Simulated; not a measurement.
# The cost of calculations on Sn32O64F

The system is a supercell of composition Sn32O64F. A run at the HSE06 level (97 atoms, 1×1×1 k mesh) finished in 58 s, on one NVIDIA H100 GPU and 4 threads of an AMD EPYC 7R13 (Zen 3), building on an earlier run. Every run below took under a minute.

Cell: 97 atoms, edges of 11.626, 11.626 and 13.654 Å, angles of 54°, 54° and 71.9°, 12.45 Å³ per atom. Single points with forces, computed with an electronic-structure code. Settings: a 1×1×1 k mesh; spin-polarised; total moment held. Each run used one NVIDIA H100 GPU and 4 threads of an AMD EPYC 7R13 (Zen 3).
- PBE (plane waves to 420 eV with PAW (an earlier set); started from an earlier run): 2.5 s; gap 0.69 eV, largest force 0.013 eV/Å, net moment 1.00 μB
- r²SCAN (plane waves to 500 eV with PAW (an earlier set)): 5.0 s; gap 1.16 eV, largest force 0.270 eV/Å, net moment 1.00 μB
- HSE06 (plane waves to 420 eV with PAW (an earlier set); started from an earlier run; also populations, field gradients and analysis of states): 58 s; gap 2.31 eV, largest force 0.596 eV/Å, net moment 1.00 μB

No ratio to PBE is drawn for r²SCAN or HSE06, since the runs differ in settings. From PBE to HSE06 the gap goes from 0.69 to 2.31 eV.

Each time is the wall time of a single run on a host shared with other jobs, which makes it rough. Other jobs may have used the GPU too. The program was a development build of December 2026, and later builds may differ in speed. With spin, its times can include a search for a lower state. Gaps lie between the cell's highest filled and lowest empty level on the k mesh. The results hold for the settings shown, and need not be converged.
